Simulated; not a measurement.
What PBE and CCSD(T) cost for LiAlH2

LiAlH2 has 4 atoms, and is taken here as neutral and with spin multiplicity 1. A run at the CCSD(T)/def2-TZVPP level (89 basis functions) took 1.1 s, on 2 threads of an Arm Neoverse V1. Every run below took under ten seconds.

Neighbour distances: Li–Al 2.44 Å, Al–H 1.62 to 1.80 Å, Li–H 1.74 Å. Single points, computed with an electronic-structure code. Settings: def2-TZVPP (89 functions). Each run used 2 threads of an Arm Neoverse V1.

Method     Energy (hartree)  Correlation energy (hartree)  HOMO–LUMO gap (eV)  Wall time  Notes
PBE-D4     −250.94047        –                             –                   0.60 s
r²SCAN-D4  −251.06754        –                             –                   1.4 s
B3LYP-D4   −251.14424        –                             –                   0.75 s
PBE0-D4    −250.96873        –                             3.14                0.65 s
ωB97M-V    −251.07060        –                             –                   3.0 s
CCSD(T)    −250.64877        −0.16162                      –                   1.1 s      5 frozen orbitals

At the same numerical settings on the same kind of machine, ωB97M-V took about 2.2 times as long as r²SCAN-D4, and CCSD(T) about 0.77 times. A ratio under one can come from fewer iterations or a quieter host. No ratio to r²SCAN-D4 is drawn for B3LYP-D4 or PBE0-D4, because of a very short run.

The CCSD(T) run was launched with:
    dft run in.yaml --threads 2 --pin off --events-out ev --progress --plain --max-ram 4352MiB

Each time is the wall time of a single run on a host shared with other jobs, which makes it rough. The times of the program are those of a development build of December 2026. Unless noted, its times include a search for a lower state from other starts. The results hold for the settings shown, and need not be converged.
